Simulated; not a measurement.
How long does CCSD(T) take for NaF2?

NaF2 has 3 atoms, and is taken here with a charge of −1 and with spin multiplicity 1. A run at the CCSD(T)/def2-TZVPPD level (115 basis functions) took 1.6 s, on 4 threads of an Intel Xeon 6975P-C (Granite Rapids), building on an earlier run. Every run below took under ten seconds.

Neighbour distances: Na–F 2.05 Å. Single points, computed with an electronic-structure code. Settings: no search from other starts. Each run used 4 threads of an Intel Xeon 6975P-C (Granite Rapids).

Method     Basis                        Energy (hartree)  Correlation energy (hartree)  HOMO–LUMO gap (eV)  Wall time  Notes
LDA        def2-TZVPD (115 functions)   −360.09577        –                             3.99                0.25 s     started from an earlier run
PBE-D4     def2-TZVPD (115 functions)   −361.91365        –                             3.72                0.40 s     started from an earlier run; also forces
r²SCAN-D4  def2-TZVPD (115 functions)   −362.09874        –                             4.15                0.50 s     started from an earlier run
HF         STO-3G (19 functions)        −355.62868        –                             18.63               0.05 s
B3LYP-D4   def2-TZVPD (115 functions)   −362.23709        –                             5.28                0.40 s     started from an earlier run
HSE06-D4   def2-TZVPD (115 functions)   −361.90366        –                             5.14                0.45 s     started from an earlier run
ωB97M-V    def2-TZVPD (115 functions)   −362.15074        –                             8.33                0.95 s     started from an earlier run
MP2        def2-TZVPD (115 functions)   −361.65448        −0.72845                      –                   0.30 s     3 frozen orbitals; started from an earlier run
RPA@PBE    def2-TZVPD (115 functions)   −361.95962        −1.06805                      –                   0.55 s     3 frozen orbitals; started from an earlier run
CCSD(T)    def2-TZVPPD (115 functions)  −361.67136        −0.74534                      –                   1.6 s      3 frozen orbitals; started from an earlier run

No ratio to PBE-D4/def2-TZVPD is drawn for the higher levels, since the runs differ in settings. The highest filled level lies above zero in at least one run, where the extra charge is then held only by the finite basis.

The CCSD(T)/def2-TZVPPD run was launched with:
    dft run in.yaml --threads 4 --pin off --events-out ev --progress --plain --max-ram 3916MiB

Each time is the wall time of a single run on a host shared with other jobs, which makes it rough. The program was a development build of December 2026, and later builds may differ in speed. The results hold for the settings shown, and need not be converged.
